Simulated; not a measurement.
# GaN: results and run times by method

The system is a periodic cell of composition GaN. A run at the HSE06 level (96 atoms, 1×1×1 shifted k mesh) finished in 19 min, on 7 threads of an Arm Neoverse V2.

Cell: 96 atoms, space group P1, edges of 9.548, 11.025 and 10.371 Å, angles of 90°, 11.37 Å³ per atom. Single points with forces, populations and analysis of states, computed with an electronic-structure code. Settings: plane waves to 420 eV with PAW; a 1×1×1 shifted k mesh; no spin polarisation; symmetry off. Each one ran with 7 threads of an Arm Neoverse V2.
- PBE: 72 s; gap 2.91 eV, largest force 3.259 eV/Å
- HSE06: 19 min; gap 4.18 eV, largest force 3.388 eV/Å

No ratio is drawn from the two times, because of possibly different loads on the hosts. The gap is 1.27 eV wider with HSE06 than with PBE. The forces show that the atoms are well away from equilibrium.

The HSE06 run was launched with `dft run in.yaml --threads 7 --pin off --max-ram 13300MiB --runs-dir r --events-out ev --progress --plain`.

Times are wall-clock times, each measured once on a host shared with other jobs, which makes it rough. The times of the program are those of a development build of December 2026. Gaps are read on the k mesh, which can miss the band edges. Results belong to these settings; their convergence is not shown here.
